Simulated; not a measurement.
# Timings for CHBNSe: r²SCAN, CCSD(T) and more

CHBNSe (SMILES C#[N+]B=[Se]) has 5 atoms, and is taken here with a charge of +1 and with spin multiplicity 1. A run at the CCSD(T)/def2-TZVPP level (155 basis functions) finished in 42 s, on 1 thread of an AMD EPYC (Zen 3). Every run below took under a minute.

Neighbour distances: B–Se 1.72 Å, C–N 1.16 Å, B–N 1.41 Å, C–H 1.08 Å. Single points, run with an electronic-structure code. Each one ran with 1 thread of an AMD EPYC (Zen 3).

| Method | Basis | Energy (hartree) | Correlation energy (hartree) | HOMO–LUMO gap (eV) | Wall time | Notes |
| --- | --- | --- | --- | --- | --- | --- |
| PBE0 | def2-TZVPD (177 functions) | −2519.16386 | – | 4.43 | 16 s | also forces |
| CCSD(T) | def2-TZVPP (155 functions) | −2517.91099 | −0.72700 | – | 42 s | 12 frozen orbitals |

No cost ratio is given, since the runs differ in settings.

Another geometry was used too. Neighbour distances: B–Se 1.70 Å, C–N 1.16 Å, B–N 1.36 Å, C–H 1.06 Å. Single point, run with an electronic-structure code. Settings: def2-SVP (79 functions); no search from other starts. r²SCAN-D4 took 3.3 s on 1 thread of an AMD EPYC (Zen 3). Result: energy −2519.09682 hartree, HOMO–LUMO gap 3.01 eV.

The CCSD(T)/def2-TZVPP run was launched with `dft run input.yaml --threads 1 --pin off --max-ram 2610MiB --events-out events.jsonl --progress --plain --runs-dir runs`.

Times are wall-clock times, each measured once on a shared host, where other jobs can slow it. The program was a development build of December 2026, and later builds may differ in speed. Unless noted, its times include a search for a lower state from other starts. Results belong to these settings; their convergence is not shown here.
